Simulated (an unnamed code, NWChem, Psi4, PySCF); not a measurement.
# NaCl: results and run times by method

NaCl has 2 atoms, and is taken here with a charge of −1 and with spin multiplicity 2. A run at the CCSD(T)/aug-cc-pVTZ level (100 basis functions) took 33 s in the unnamed code, on 1 thread of an Arm Neoverse V1.

Neighbour distances: Na–Cl 2.36 Å. Single points, computed with the unnamed code. Settings: unrestricted.

| Method | Basis | Energy (hartree) | Correlation energy (hartree) | Wall time | Hardware | Notes |
| --- | --- | --- | --- | --- | --- | --- |
| PBE | aug-cc-pVTZ (100 functions) | −622.31118 | – | 64 s | 1 thread, Arm Neoverse V1 |  |
| revPBE | aug-cc-pVTZ (100 functions) | −622.49034 | – | 69 s | 1 thread, Arm Neoverse V1 |  |
| r²SCAN | aug-cc-pVTZ (100 functions) | −622.55502 | – | 2.3 min | 1 thread, Arm Neoverse V1 |  |
| HF | aug-cc-pVTZ (100 functions) | −621.47678 | – | 5.7 s | 1 thread, Arm Neoverse V1 |  |
| B3LYP | aug-cc-pVTZ (100 functions) | −622.64929 | – | 47 s | 1 thread, Arm Neoverse V1 |  |
| PBE0 | aug-cc-pVTZ (100 functions) | −622.36425 | – | 44 s | 1 thread, Arm Neoverse V1 |  |
| ωB97M-V | aug-cc-pVTZ (100 functions) | −622.57355 | – | 2.6 min | 1 thread, Arm Neoverse V1 |  |
| PBE-QIDH | aug-cc-pVTZ (100 functions) | −622.19401 | – | 21 s | 1 thread, Arm Neoverse V1 | 6 frozen orbitals |
| MP2 | aug-cc-pVTZ (100 functions) | −621.69815 | −0.22138 | 7.8 s | 1 thread, Arm Neoverse V1 | 6 frozen orbitals |
| RPA@PBE | aug-cc-pVTZ (100 functions) | −621.84697 | −0.38412 | 86 s | 1 thread, Arm Neoverse V1 | 6 frozen orbitals |
| CCSD(T) | aug-cc-pVTZ (100 functions) | −621.72438 | −0.24760 | 33 s | 1 thread, Arm Neoverse V1 | 6 frozen orbitals |
| CCSDT | 6-31G* (38 functions) | −621.56990 | −0.15265 | 8.1 s | 1 thread, Arm Neoverse V2 | 6 frozen orbitals |
| CCSDT(Q) | 6-31G* (38 functions) | −621.57007 | −0.15282 | 17 s | 1 thread, Arm Neoverse V2 | 6 frozen orbitals |
| CCSDTQ | STO-3G (18 functions) | −614.19697 | −0.04431 | 50 s | 1 thread, Intel Xeon 6975P-C (Granite Rapids) | 6 frozen orbitals |
| full CI | STO-3G (18 functions) | −614.19695 | – | 0.44 s | 1 thread, Intel Xeon 6975P-C (Granite Rapids) | 6 frozen orbitals |

No ratio to PBE/aug-cc-pVTZ is drawn for the higher levels, because of different hardware or settings or searches for a lower state. The highest filled level lies above zero in at least one run, where the extra charge is then held only by the finite basis. MP2/aug-cc-pVTZ gives 89 % of the correlation energy of CCSD(T)/aug-cc-pVTZ.

The geometry is the same as above. Single points, computed with Psi4 1.11. Settings: aug-cc-pVTZ (100 functions); unrestricted.

| Method | Energy (hartree) | Correlation energy (hartree) | Hardware | Notes |
| --- | --- | --- | --- | --- |
| revPBE | −622.49034 | – | 1 thread, AMD EPYC (Zen 3) |  |
| HF | −621.47678 | – | 1 thread, Intel Xeon 6975P-C (Granite Rapids) | also forces |
| ωB97M-V | −622.57356 | – | 1 thread, AMD EPYC 7R43 (Zen 3) |  |
| B2PLYP | −622.37482 | – | 1 thread, AMD EPYC 7R43 (Zen 3) | 6 frozen orbitals; density fitting for correlation |
| MP2 | −621.69815 | −0.22138 | 1 thread, Intel Xeon 6975P-C (Granite Rapids) | 6 frozen orbitals |
| MP3 | −621.71596 | −0.23918 | 1 thread, Intel Xeon 6975P-C (Granite Rapids) | 6 frozen orbitals |
| CCSD | −621.71456 | −0.23778 | 1 thread, Intel Xeon Platinum 8259CL (Cascade Lake) | 6 frozen orbitals |

No ratio to revPBE is drawn for the higher levels, since the runs differ in hardware and settings. The highest filled level lies above zero in at least one run, where the extra charge is then held only by the finite basis. MP2 gives 93 % of the correlation energy of CCSD.

The geometry is the same as above. Single points, run with PySCF 2.14.0. Settings: aug-cc-pVTZ (100 functions); unrestricted. Each run used 1 thread of an Arm Neoverse V1.

| Method | Energy (hartree) | Correlation energy (hartree) | Notes |
| --- | --- | --- | --- |
| PBE | −622.31118 | – |  |
| r²SCAN | −622.55501 | – |  |
| B3LYP | −622.64929 | – |  |
| B2PLYP | −622.37473 | – | 6 frozen orbitals |
| CCSD(T) | −621.72409 | −0.24733 | 6 frozen orbitals |

The highest filled level lies above zero in at least one run, where the extra charge is then held only by the finite basis.

The geometry is the same as above. Single points, computed with NWChem 7.3.0. Settings: aug-cc-pVTZ (100 functions); unrestricted.

| Method | Energy (hartree) | Correlation energy (hartree) | Hardware | Notes |
| --- | --- | --- | --- | --- |
| PBE | −622.31118 | – | 1 thread, AMD EPYC 9R14 (Zen 4) |  |
| r²SCAN | −622.55502 | – | 1 thread, AMD EPYC 9R14 (Zen 4) |  |
| HF | −621.47678 | – | 1 thread, AMD EPYC 9R45 (Zen 5) |  |
| ωB97X | −622.60144 | – | 1 thread, Intel Xeon Platinum 8488C (Sapphire Rapids) |  |
| B2PLYP | −622.37482 | – | 1 thread, Intel Xeon Platinum 8488C (Sapphire Rapids) | 6 frozen orbitals |
| MP2 | −621.69815 | −0.22138 | 1 thread, AMD EPYC 9R45 (Zen 5) | 6 frozen orbitals |

On like hardware and at like settings, r²SCAN took about as long as PBE. No ratio to PBE is drawn for ωB97X, B2PLYP or MP2, since the runs differ in hardware or settings. The highest filled level lies above zero in at least one run, where the extra charge is then held only by the finite basis.

The CCSD(T)/aug-cc-pVTZ (unnamed code) run was launched with `dft run molecule.yaml --threads 1 --pin off --max-ram 3480MiB --events-out events.jsonl --progress --plain --runs-dir runs`.

Each time is the wall time of a single run on a host shared with other jobs, which makes it rough. The unnamed code was a development build of December 2026, and later builds may differ in speed. Unless noted, its times include a search for a lower state from other starts. The results hold for the settings shown, and need not be converged.
